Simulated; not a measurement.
# C5H5FS2: results and run times by method

C5H5FS2 (SMILES FCC1=CSCC1=S) has 13 atoms, and is taken here as neutral and with spin multiplicity 1. A run at the CCSD(T)/def2-SVP level (145 basis functions) finished in 37 s, on 4 threads of an Arm Neoverse V1.

Neighbour distances: C–S 1.65 to 1.84 Å, C–F 1.38 Å, C–C 1.36 to 1.52 Å, C–H 1.09 to 1.10 Å. Single points, computed with an electronic-structure code. Hardware for each run: 4 threads of an Arm Neoverse V1.
- MP2 (def2-TZVPP, 340 functions; 16 frozen orbitals): 15 s; energy −1088.24446 hartree, correlation energy −1.39159 hartree
- CCSD(T) (def2-SVP, 145 functions; 16 frozen orbitals): 37 s; energy −1087.43958 hartree, correlation energy −1.20268 hartree

No cost ratio is given, since the runs differ in settings.

Another geometry was used too. Neighbour distances: C–S 1.64 to 1.82 Å, C–F 1.37 Å, C–C 1.36 to 1.50 Å, C–H 1.07 to 1.10 Å. Single point, run with an electronic-structure code. Settings: def2-SVP (145 functions); no search from other starts. r²SCAN-D4 took 2.2 s on 4 threads of an Arm Neoverse V1. Result: energy −1089.07105 hartree.

The CCSD(T)/def2-SVP run was launched with `dft run input.yaml --threads 4 --pin off --max-ram 7830MiB --events-out events.jsonl --progress --plain --runs-dir runs`.

Each time is the wall time of a single run on a shared host, where other jobs can slow it. The program was a development build of December 2026, and later builds may differ in speed. Unless noted, its times include a search for a lower state from other starts. The results hold for the settings shown, and need not be converged.
